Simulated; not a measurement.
GeSi2H8S at 3 levels of theory: results, times and hardware

GeSi2H8S (SMILES [SiH3][GeH]([SiH3])[SH]) has 12 atoms, and is taken here as neutral and with spin multiplicity 1. A run at the CCSD(T)/def2-SVP level (126 basis functions) took 29 s, on 2 threads of an Intel Xeon at 2.5 GHz (Skylake/Cascade Lake). Every run below took under a minute.

Neighbour distances include: Ge–S 2.27 Å, Ge–Si 2.39 Å, Ge–H 1.55 Å, S–H 1.35 Å. Single points, computed with an electronic-structure code. Each one ran with 2 threads of an Intel Xeon at 2.5 GHz (Skylake/Cascade Lake).

Method   Basis                       Energy (hartree)  Correlation energy (hartree)  Wall time  Notes
MP2      def2-TZVPP (286 functions)  −3056.17816       −0.69511                      26 s       24 frozen orbitals
CCSD(T)  def2-SVP (126 functions)    −3055.52583       −0.65330                      29 s       24 frozen orbitals

No cost ratio is given, since the runs differ in settings.

Another geometry was used too. Neighbour distances include: Ge–S 2.26 Å, Ge–Si 2.37 to 2.38 Å, Ge–H 1.55 Å, S–H 1.32 Å. Single point, run with an electronic-structure code. Settings: def2-SVP (126 functions); no search from other starts. r²SCAN-D4 took 6.1 s on 2 threads of an Intel Xeon at 2.5 GHz (Skylake/Cascade Lake). Result: energy −3058.35251 hartree, HOMO–LUMO gap 4.73 eV.

The CCSD(T)/def2-SVP run was launched with:
    dft run input.yaml --threads 2 --pin off --max-ram 5220MiB --events-out events.jsonl --progress --plain --runs-dir runs

Each time is the wall time of a single run on a shared host, where other jobs can slow it. The times of the program are those of a development build of December 2026. Unless noted, its times include a search for a lower state from other starts. The results hold for the settings shown, and need not be converged.
